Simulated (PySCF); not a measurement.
# The cost of calculations on C5H6FGaO2

C5H6FGaO2 (SMILES C=C(F)C1=[O+][GaH2-][O]C=C1) has 15 atoms, and is taken here as neutral and with spin multiplicity 1. An NMR calculation at the PBE0/pcSseg-1 level (207 basis functions) finished in 1.9 min in PySCF, on 1 thread of an Intel Xeon at 2.5 GHz.

Neighbour distances include: Ga–O 1.96 Å, C–F 1.33 Å, C–O 1.26 to 1.27 Å, C–C 1.33 to 1.48 Å. TDDFT calculation with polarisability, run with PySCF 2.14.0 (with in-house routines). Settings: def2-SVPD (255 functions); density fitting; continuum solvent, dichloromethane. CAM-B3LYP (6 singlets) took 2.6 min on 1 thread of an Intel Xeon at 2.5 GHz. Result: lowest singlet excitation 4.10 eV, HOMO–LUMO gap 6.94 eV.

The geometry is the same as above. NMR calculation with field gradients and a triplet excitation, run with PySCF 2.14.0 (with in-house routines). Settings: pcSseg-1 (207 functions); density fitting; continuum solvent, dichloromethane. PBE0 took 1.9 min on 1 thread of an Intel Xeon at 2.5 GHz. Result: mean C shielding 33.5 ppm, mean H shielding 25.26 ppm, HOMO–LUMO gap 4.72 eV.

Times are wall-clock times, each measured once on a host shared with other jobs, which makes it rough. Results belong to these settings; their convergence is not shown here.
